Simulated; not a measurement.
# Timings for AlGeSiH5: PBE0 and CCSD(T)

AlGeSiH5 has 8 atoms, and is taken here as neutral and with spin multiplicity 1. A run at the CCSD(T)/def2-TZVP level (152 basis functions) took 20 s, on 2 threads of an Intel Xeon Platinum 8259CL (Cascade Lake). Every run below took under a minute.

Neighbour distances include: Ge–Si 2.54 Å, Al–Ge 2.58 Å, Al–Si 2.34 Å, Ge–H 1.73 Å. Single points, computed with an electronic-structure code. Hardware for each run: 2 threads of an Intel Xeon Platinum 8259CL (Cascade Lake).
- PBE0 (def2-TZVPD, 185 functions; also forces): 6.9 s; energy −2611.41430 hartree, HOMO–LUMO gap 4.01 eV, dipole 0.53 D
- CCSD(T) (def2-TZVP, 152 functions; 19 frozen orbitals): 20 s; energy −2609.60407 hartree, correlation energy −0.50849 hartree

No ratio is drawn from the two times, since the runs differ in settings.

The CCSD(T)/def2-TZVP run was launched with `dft run input.yaml --threads 2 --pin off --max-ram 4350MiB --events-out events.jsonl --progress --plain --runs-dir runs`.

Each time is the wall time of a single run on a host shared with other jobs, which makes it rough. The times of the program are those of a development build of December 2026. Unless noted, its times include a search for a lower state from other starts. The results hold for the settings shown, and need not be converged.
